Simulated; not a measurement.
# SiO2 at 3 levels of theory: results, times and hardware

The system is a periodic cell of composition SiO2. A run at the HSE06 level (72 atoms, 1×1×1 k mesh) needed 16 s, on one NVIDIA GB300 GPU and 8 threads of an Arm Neoverse V2.

Cell: 72 atoms, space group P1, edges of 9.961, 9.961 and 10.886 Å, angles of 90°, 90° and 120°, 12.99 Å³ per atom. Single points with forces, populations and analysis of states, run with an electronic-structure code. Settings: a 1×1×1 k mesh; no spin polarisation. Hardware for each run: one NVIDIA GB300 GPU and 8 threads of an Arm Neoverse V2.
- PBEsol (plane waves to 420 eV with PAW; also stress): 2.7 s; gap 3.47 eV, largest force 18.659 eV/Å
- r²SCAN (plane waves to 500 eV with PAW): 4.6 s; gap 4.17 eV, largest force 18.764 eV/Å
- HSE06 (plane waves to 420 eV with PAW): 16 s; gap 5.33 eV, largest force 18.824 eV/Å

No ratio to PBEsol is drawn for r²SCAN or HSE06, since the runs differ in settings. The gap is 1.86 eV wider with HSE06 than with PBEsol. The forces show that the atoms are well away from equilibrium.

Times are wall-clock times, each measured once on a shared host, where other jobs can slow it. Other jobs may have used the GPU too. The program was a development build of December 2026, and later builds may differ in speed. Gaps are read on the k mesh, which can miss the band edges. The 1×1×1 mesh is coarse, and a denser one would cost more. The results hold for the settings shown, and need not be converged.
